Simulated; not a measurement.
# How long does CCSD(T) take for CHBF2Te?

CHBF2Te (SMILES FC1(F)B[Te]1) has 6 atoms, and is taken here as neutral and with spin multiplicity 1. A run at the CCSD(T)/def2-TZVPP level (188 basis functions) finished in 4.2 min, on 2 threads of an Intel Xeon at 2.5 GHz. Every run below took under five minutes.

Neighbour distances include: C–Te 2.27 Å, B–Te 2.08 Å, C–F 1.33 Å, B–C 1.53 Å. Single points, run with an electronic-structure code. Settings: core potential. Each one ran with 2 threads of an Intel Xeon at 2.5 GHz.

| Method | Basis | Energy (hartree) | Correlation energy (hartree) | HOMO–LUMO gap (eV) | Dipole (D) | Wall time | Notes |
| --- | --- | --- | --- | --- | --- | --- | --- |
| BLYP-D4 | def2-TZVPP (188 functions) | −531.26919 | – | 3.17 | – | 7.0 s |  |
| revPBE-D4 | def2-TZVPP (188 functions) | −531.32444 | – | 3.18 | – | 8.0 s |  |
| B97M-V | def2-TZVPP (188 functions) | −531.26996 | – | 3.62 | – | 20 s |  |
| r²SCAN-D4 | def2-TZVPP (188 functions) | −531.33193 | – | 3.56 | 0.85 | 15 s | also forces |
| BHLYP-D4 | def2-TZVPP (188 functions) | −531.17233 | – | 6.82 | – | 15 s |  |
| HSE06-D4 | def2-TZVPP (188 functions) | −531.07446 | – | 4.30 | – | 11 s |  |
| PBE0-D4 | def2-TZVPP (188 functions) | −531.08755 | – | 5.06 | – | 12 s |  |
| PBE-QIDH | def2-TZVPP (188 functions) | −530.88015 | – | – | – | 19 s | 8 frozen orbitals |
| MP2 | def2-QZVPP (340 functions) | −530.52422 | −1.44622 | – | – | 54 s | 8 frozen orbitals |
| RPA@PBE | def2-TZVPP (188 functions) | −530.73903 | −1.73952 | – | – | 15 s | 8 frozen orbitals |
| CCSD(T) | def2-TZVPP (188 functions) | −530.30871 | −1.24344 | – | – | 4.2 min | 8 frozen orbitals |

With matching settings and hardware, PBE-QIDH/def2-TZVPP took about 2.7 times as long as BLYP-D4/def2-TZVPP, RPA@PBE/def2-TZVPP about 2.1 times and CCSD(T)/def2-TZVPP about 35 times. No ratio to BLYP-D4/def2-TZVPP is drawn for r²SCAN-D4/def2-TZVPP or MP2/def2-QZVPP, since the runs differ in settings.

The CCSD(T)/def2-TZVPP run was launched with `dft run in.yaml --threads 2 --pin off --events-out ev --progress --plain --max-ram 4352MiB`.

Times are wall-clock times, each measured once on a host shared with other jobs, which makes it rough. The program was a development build of December 2026, and later builds may differ in speed. Unless noted, its times include a search for a lower state from other starts. The results hold for the settings shown, and need not be converged.
